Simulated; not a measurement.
# What r²SCAN and MP2 cost for Si2HOF2

Si2HOF2 (SMILES F[Si]O[SiH]F) has 6 atoms, and is taken here as neutral and with spin multiplicity 2. A run at the MP2/def2-TZVPP level (191 basis functions) finished in 11 s, on 1 thread of an Intel Xeon 6975P-C (Granite Rapids).

Neighbour distances: Si–F 1.63 to 1.65 Å, Si–O 1.66 Å, Si–H 1.50 Å. Single points, run with an electronic-structure code. Settings: unrestricted. Each one ran with 1 thread of an Intel Xeon 6975P-C (Granite Rapids).
- PBE0 (def2-TZVPD, 215 functions; also forces): 12 s; energy −854.26688 hartree, dipole 0.55 D
- MP2 (def2-TZVPP, 191 functions; 13 frozen orbitals): 11 s; energy −853.41706 hartree, correlation energy −0.92089 hartree
- CCSD(T) (def2-SVP, 83 functions; 13 frozen orbitals): 14 s; energy −852.66075 hartree, correlation energy −0.74166 hartree

No ratio to PBE0/def2-TZVPD is drawn for MP2/def2-TZVPP or CCSD(T)/def2-SVP, since the runs differ in settings.

Another geometry was used too. Neighbour distances: Si–F 1.62 to 1.64 Å, Si–O 1.61 to 1.62 Å, Si–H 1.45 Å. Single point, computed with an electronic-structure code. Settings: def2-SVP (83 functions); unrestricted; no search from other starts. r²SCAN-D4 took 2.5 s on 1 thread of an Intel Xeon 6975P-C (Granite Rapids). Result: energy −854.03807 hartree.

The MP2/def2-TZVPP run was launched with `dft run input.yaml --threads 1 --pin off --max-ram 2610MiB --events-out events.jsonl --progress --plain --runs-dir runs`.

Each time is the wall time of a single run on a host shared with other jobs, which makes it rough. The program was a development build of December 2026, and later builds may differ in speed. Unless noted, its times include a search for a lower state from other starts. Results belong to these settings; their convergence is not shown here.
